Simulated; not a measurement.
# What r²SCAN and B3LYP cost for CH9BSi

CH9BSi has 12 atoms, and is taken here as neutral and with spin multiplicity 1. A geometry optimisation at the B3LYP-D4/6-31G* level (67 basis functions) needed 48 s, on 1 thread of an Arm Neoverse V1. Every run below took under five minutes.

Neighbour distances at the start include: B–Si 1.97 Å, B–C 1.57 Å, Si–H 1.49 to 1.50 Å, C–H 1.10 to 1.11 Å. No bond of normal length joins CH7BSi and H2, which come within 2.24 Å. Geometry optimisation, computed with an electronic-structure code. Settings: 6-31G* (67 functions). B3LYP-D4 took 48 s on 1 thread of an Arm Neoverse V1. Result: energy −357.82307 hartree, dipole 1.29 D.

Neighbour distances at the start include: B–Si 1.97 Å, B–C 1.56 Å, Si–H 1.50 to 1.51 Å, C–H 1.10 to 1.11 Å. No bond of normal length joins CH7BSi and H2, which come within 2.20 Å. Geometry optimisation, computed with an electronic-structure code. Settings: def2-SVP (91 functions). r²SCAN took 71 s on 2 threads of an Arm Neoverse V2. Result: energy −357.60005 hartree, dipole 1.10 D.

The B3LYP-D4/6-31G* run was launched with `dft run input.yaml --threads 1 --pin off --max-ram 2048MiB --backend cpu --events-out ev --progress --plain --runs-dir out`.

Each time is the wall time of a single run on a host shared with other jobs, which makes it rough. The program was a development build of December 2026, and later builds may differ in speed. Unless noted, its times include a search for a lower state from other starts. Results belong to these settings; their convergence is not shown here.
